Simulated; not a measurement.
# CsInH4 at 2 levels of theory: results, times and hardware

The system is a crystal of composition CsInH4. A run at the r²SCAN level (6 atoms, 10×10×6 k mesh) took 22 s, on 1 thread of an Intel Xeon Platinum 8375C (Ice Lake).

Cell: 6 atoms, space group P4/mmm, edges of 4.134, 4.134 and 5.874 Å, angles of 90°, 16.74 Å³ per atom. Single points with forces and stress, run with an electronic-structure code. Settings: a 10×10×6 k mesh; no spin polarisation. Each run used 1 thread of an Intel Xeon Platinum 8375C (Ice Lake).
- PBE (plane waves to 420 eV with PAW; also bands on a path, DOS, Bader charges, populations and fields on a grid): 80 s; gap 0.35 eV, pressure 0.0 GPa, largest force 0.000 eV/Å
- r²SCAN (plane waves to 500 eV with PAW): 22 s; gap 0.71 eV, pressure −1.0 GPa, largest force 0.143 eV/Å

No ratio is drawn from the two times, since the runs differ in settings.

The r²SCAN run was launched with `dft run input.yaml --threads 1 --pin off --max-ram 2560MiB --backend cpu --events-out ev --progress --plain --runs-dir out`.

Each time is the wall time of a single run on a host shared with other jobs, which makes it rough. The program was a development build of December 2026, and later builds may differ in speed. Gaps are read on the k mesh, which can miss the band edges. Results belong to these settings; their convergence is not shown here.
